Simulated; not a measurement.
# BSi2H2OCl: results and run times by method

BSi2H2OCl (SMILES [O+]#[Si][B-](=[SiH2])Cl) has 7 atoms, and is taken here as neutral and with spin multiplicity 1. A run at the r²SCAN-D4/def2-SVP level (92 basis functions) took 3.3 s, on 1 thread of an Arm Neoverse V1. Every run below took under ten seconds.

Neighbour distances: B–Cl 1.90 Å, Si–O 1.51 Å, B–Si 1.86 Å, Si–H 1.47 Å. Single points, run with an electronic-structure code. Hardware for each run: 1 thread of an Arm Neoverse V1.

| Method | Basis | Energy (hartree) | Wall time | Notes |
| --- | --- | --- | --- | --- |
| r²SCAN-D4 | def2-SVP (92 functions) | −1139.88249 | 3.3 s | no search from other starts |
| HF | STO-3G (39 functions) | −1125.02522 | 0.26 s |  |

No ratio is drawn from the two times, since the runs differ in settings.

The r²SCAN-D4/def2-SVP run was launched with `dft run input.yaml --threads 1 --pin off --max-ram 2610MiB --events-out events.jsonl --progress --plain --runs-dir runs`.

Times are wall-clock times, each measured once on a shared host, where other jobs can slow it. The program was a development build of December 2026, and later builds may differ in speed. Unless noted, its times include a search for a lower state from other starts. Results belong to these settings; their convergence is not shown here.
